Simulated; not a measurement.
CaBe2As2 at 2 levels of theory: results, times and hardware

The system is a crystal of composition CaBe2As2. A relaxation of cell and atoms at the r²SCAN level (5 atoms, 9×9×4 k mesh) needed 57 s, on 1 thread of an Arm Neoverse V1.

Starting cell: 5 atoms, space group P-3m1, edges of 3.882, 3.882 and 6.784 Å, angles of 90°, 90° and 120°, 17.71 Å³ per atom. Relaxations of cell and atoms, run with an electronic-structure code. Settings: a 9×9×4 k mesh; no spin polarisation.

Method  Basis        Relaxed volume (Å³/atom)  Gap (eV)  Wall time  Hardware                                       Notes
PBE     PAW, 420 eV  17.78                     0.69      13 s       1 thread, Intel Xeon 6975P-C (Granite Rapids)  also fields on a grid
r²SCAN  PAW, 500 eV  17.64                     1.00      57 s       1 thread, Arm Neoverse V1

No ratio is drawn from the two times, since the runs differ in hardware and settings.

The r²SCAN run was launched with:
    dft run input.yaml --threads 1 --pin off --max-ram 2560MiB --backend cpu --events-out ev --progress --plain --runs-dir out

Times are wall-clock times, each measured once on a shared host, where other jobs can slow it. The times of the program are those of a development build of December 2026. Gaps are read on the k mesh, which can miss the band edges. The results hold for the settings shown, and need not be converged.
